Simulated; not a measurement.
# Timings for Li2Se: PBEsol and r²SCAN

The system is a crystal of composition Li2Se. A relaxation of cell and atoms at the r²SCAN+rVV10 level (9 atoms, 6×4×4 k mesh) took 1.7 min, on 2 threads of an AMD EPYC 7R13 (Zen 3).

Starting cell: 9 atoms, space group P-62m, edges of 3.891, 6.574 and 6.574 Å, angles of 60°, 90° and 90°, 16.18 Å³ per atom. Relaxation of cell and atoms, computed with an electronic-structure code. Settings: plane waves to 500 eV with PAW; a 6×4×4 k mesh; no spin polarisation. r²SCAN+rVV10 took 1.7 min on 2 threads of an AMD EPYC 7R13 (Zen 3). Result: relaxed volume 16.41 Å³/atom, gap 3.16 eV.

Starting cell: 9 atoms, edges of 4.042, 6.719 and 6.719 Å, angles of 60.1°, 90° and 90°, 17.57 Å³ per atom. Relaxation of cell and atoms, computed with an electronic-structure code. Settings: plane waves to 420 eV with PAW; a 6×4×4 k mesh; no spin polarisation. PBEsol took 39 s on 2 threads of an AMD EPYC 7R13 (Zen 3). Result: relaxed volume 16.18 Å³/atom, gap 2.51 eV.

The r²SCAN+rVV10 run was launched with `dft run input.yaml --threads 2 --pin off --max-ram 20275MiB --backend cpu --events-out ev --progress --plain --runs-dir out`.

Each time is the wall time of a single run on a shared host, where other jobs can slow it. The times of the program are those of a development build of December 2026. Gaps are read on the k mesh, which can miss the band edges. The results hold for the settings shown, and need not be converged.
